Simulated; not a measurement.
# Ge25SbH34 at 3 levels of theory: results, times and hardware

Ge25SbH34 has 60 atoms, and is taken here with a charge of −1 and with spin multiplicity 1. A run at the PBE0-D4/def2-SVP level (996 basis functions) took 12 s, on one NVIDIA H100 GPU and 11 threads of an AMD EPYC 7R13 (Zen 3). Every run below took under a minute.

Neighbour distances: Ge–Sb 2.64 to 2.86 Å, Ge–Ge 2.43 to 2.45 Å, Ge–H 1.54 to 1.55 Å. Single points, computed with an electronic-structure code. Settings: def2-SVP (996 functions); no search from other starts; density fitting; core potential. Hardware for each run: one NVIDIA H100 GPU and 11 threads of an AMD EPYC 7R13 (Zen 3).
- PBE-D4 (started from an earlier run): 6.0 s; energy −52172.16341 hartree, HOMO–LUMO gap 1.21 eV
- PBE0-D4: 12 s; energy −52173.58463 hartree, HOMO–LUMO gap 2.44 eV
- r²SCAN0-D4 (started from an earlier run): 16 s; energy −52179.51419 hartree, HOMO–LUMO gap 2.53 eV

No ratio to PBE-D4 is drawn for PBE0-D4 or r²SCAN0-D4, because of different settings or a start from an earlier run.

The PBE0-D4 run was launched with `dft run in.yaml --threads 11 --pin off --events-out ev --progress --plain --max-ram 110592MiB --backend cuda --devices 0, --max-vram 75GiB`.

Each time is the wall time of a single run on a host shared with other jobs, which makes it rough. The times of the program are those of a development build of December 2026. The results hold for the settings shown, and need not be converged.
